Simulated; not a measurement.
# How long does HSE06 take for Ge105Si23?

The system is a periodic cell of composition Ge105Si23. A run at the HSE06 level (128 atoms, 1×1×1 k mesh) took 3.6 min, on one NVIDIA GB300 GPU and 8 threads of an Arm Neoverse V2. Every run below took under five minutes.

Cell: 128 atoms, space group P1, edges of 15.906 Å, angles of 60°, 22.23 Å³ per atom. Single points with forces, populations and analysis of states, run with an electronic-structure code. Settings: a 1×1×1 k mesh; no spin polarisation. Each run used one NVIDIA GB300 GPU and 8 threads of an Arm Neoverse V2.
- PBE (plane waves to 420 eV with PAW): 8.0 s; gap 0.29 eV, largest force 0.098 eV/Å
- r²SCAN (plane waves to 500 eV with PAW): 15 s; gap 0.57 eV, largest force 0.100 eV/Å
- HSE06 (plane waves to 420 eV with PAW): 3.6 min; gap 0.99 eV, largest force 0.096 eV/Å

No ratio to PBE is drawn for r²SCAN or HSE06, because of different settings or a GPU on a shared host. The gap is 0.70 eV wider with HSE06 than with PBE.

The HSE06 run was launched with `dft run in.yaml --threads 8 --pin off --max-ram 118750MiB --runs-dir r --events-out ev --progress --plain --backend cuda --devices 0,`.

Times are wall-clock times, each measured once on a host shared with other jobs, which makes it rough. Other jobs may have used the GPU too. The times of the program are those of a development build of December 2026. Gaps are read on the k mesh, which can miss the band edges. The results hold for the settings shown, and need not be converged.
